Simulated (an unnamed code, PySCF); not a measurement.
What LDA and CCSD(T) cost for CH7BO2Si

CH7BO2Si (SMILES COBO[SiH3]) has 12 atoms, and is taken here as neutral and with spin multiplicity 1. A run at the CCSD(T)/def2-TZVPP level (264 basis functions) needed 52 s in the unnamed code, on 4 threads of an AMD EPYC 9R45 (Zen 5). Every run below took under a minute.

Neighbour distances include: Si–O 1.66 Å, C–O 1.41 Å, B–O 1.35 to 1.36 Å, Si–H 1.48 Å. Single points, computed with the unnamed code. Each run used 4 threads of an AMD EPYC 9R45 (Zen 5).

Method      Basis                       Energy (hartree)  Correlation energy (hartree)  HOMO–LUMO gap (eV)  Dipole (D)  Wall time  Notes
LDA         def2-TZVPP (264 functions)  −504.39826        –                             6.61                –           0.55 s
revPBE-D4   def2-TZVPP (264 functions)  −507.21079        –                             6.81                –           0.90 s
B97M-V      def2-TZVPP (264 functions)  −507.21930        –                             7.38                –           3.0 s
r²SCAN-D4   def2-TZVPP (264 functions)  −507.18433        –                             7.49                1.62        1.6 s      also forces
HSE06-D4    def2-TZVPP (264 functions)  −506.94074        –                             8.36                –           1.2 s
PBE0-D4     def2-TZVPP (264 functions)  −506.95915        –                             9.14                –           1.1 s
r²SCANh-D4  def2-TZVPP (264 functions)  −507.17248        –                             8.39                –           1.8 s
PBE-QIDH    def2-TZVPP (264 functions)  −506.84309        –                             –                   –           2.1 s      9 frozen orbitals
MP2         def2-QZVPP (508 functions)  −506.47856        −0.93200                      –                   –           8.5 s      9 frozen orbitals
RPA@PBE     def2-TZVPP (264 functions)  −506.90635        −1.44419                      –                   –           2.1 s      9 frozen orbitals
CCSD(T)     def2-TZVPP (264 functions)  −506.46943        −0.94312                      –                   –           52 s       9 frozen orbitals

On like hardware and at like settings, PBE-QIDH/def2-TZVPP took about 0.71 times as long as B97M-V/def2-TZVPP, RPA@PBE/def2-TZVPP about 0.71 times and CCSD(T)/def2-TZVPP about 18 times. A ratio under one can come from fewer iterations or a quieter host. No ratio to B97M-V/def2-TZVPP is drawn for MP2/def2-QZVPP, since the runs differ in settings.

Another geometry was used too. Neighbour distances include: Si–O 1.62 Å, C–O 1.40 Å, B–O 1.33 to 1.35 Å, Si–H 1.46 Å. NMR calculations, run with PySCF 2.14.0 (with in-house routines). Settings: density fitting. Each run used 1 thread of an AMD EPYC 9R45 (Zen 5).

Method  Basis                         Mean C shielding (ppm)  Mean H shielding (ppm)  HOMO–LUMO gap (eV)  Notes
B97-D   ANO-RCC-VDZP (109 functions)  130.5                   27.25                   6.88                continuum solvent, dimethylsulfoxide
PBE0    pcSseg-1 (127 functions)      130.2                   27.20                   9.17                also field gradients and fields on a grid

The CCSD(T)/def2-TZVPP run was launched with:
    dft run in.yaml --threads 4 --pin off --events-out ev --progress --plain --max-ram 10444MiB

Times are wall-clock times, each measured once on a host shared with other jobs, which makes it rough. The times of the unnamed code are those of a development build of December 2026. Unless noted, its times include a search for a lower state from other starts. The results hold for the settings shown, and need not be converged.
